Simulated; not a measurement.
# How long does PBE0 take for C3H9Sc?

C3H9Sc has 13 atoms, and is taken here with a charge of +1 and with spin multiplicity 2. A run at the PBE0-D4/def2-TZVP level (192 basis functions) took 31 s, on 4 threads of an Intel Xeon at 2.5 GHz, building on an earlier run. Every run below took under a minute.

Neighbour distances: Sc–C 2.18 Å, C–H 1.11 Å. Single points, computed with an electronic-structure code. Settings: def2-TZVP (192 functions); unrestricted; no search from other starts; started from an earlier run. Hardware for each run: 4 threads of an Intel Xeon at 2.5 GHz.

| Method | Energy (hartree) | Wall time |
| --- | --- | --- |
| PBE-D4 | −879.75578 | 11 s |
| r²SCAN-D4 | −880.03553 | 29 s |
| PBE0-D4 | −879.79651 | 31 s |

No ratio to PBE-D4 is drawn for r²SCAN-D4 or PBE0-D4, because of a start from an earlier run.

The PBE0-D4 run was launched with `dft run in.yaml --threads 4 --pin off --events-out ev --progress --plain --max-ram 3916MiB`.

Times are wall-clock times, each measured once on a host shared with other jobs, which makes it rough. The program was a development build of December 2026, and later builds may differ in speed. The results hold for the settings shown, and need not be converged.
